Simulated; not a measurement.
# Timings for CH3NS: HF and r²SCAN

CH3NS (SMILES C=[NH+][S-]) has 6 atoms, and is taken here as neutral and with spin multiplicity 1. A run at the r²SCAN-D4/def2-SVP level (61 basis functions) took 1.2 s, on 1 thread of an Arm Neoverse V2. Every run below took under ten seconds.

Neighbour distances: N–S 1.64 Å, C–N 1.30 Å, N–H 1.02 Å, C–H 1.07 Å. Single points, computed with an electronic-structure code. Hardware for each run: 1 thread of an Arm Neoverse V2.
- r²SCAN-D4 (def2-SVP, 61 functions; no search from other starts): 1.2 s; energy −492.52228 hartree
- HF (STO-3G, 22 functions): 0.08 s; energy −485.93768 hartree

No ratio is drawn from the two times, since the runs differ in settings.

The r²SCAN-D4/def2-SVP run was launched with `dft run input.yaml --threads 1 --pin off --max-ram 2610MiB --events-out events.jsonl --progress --plain --runs-dir runs`.

Times are wall-clock times, each measured once on a shared host, where other jobs can slow it. The program was a development build of December 2026, and later builds may differ in speed. Unless noted, its times include a search for a lower state from other starts. The results hold for the settings shown, and need not be converged.
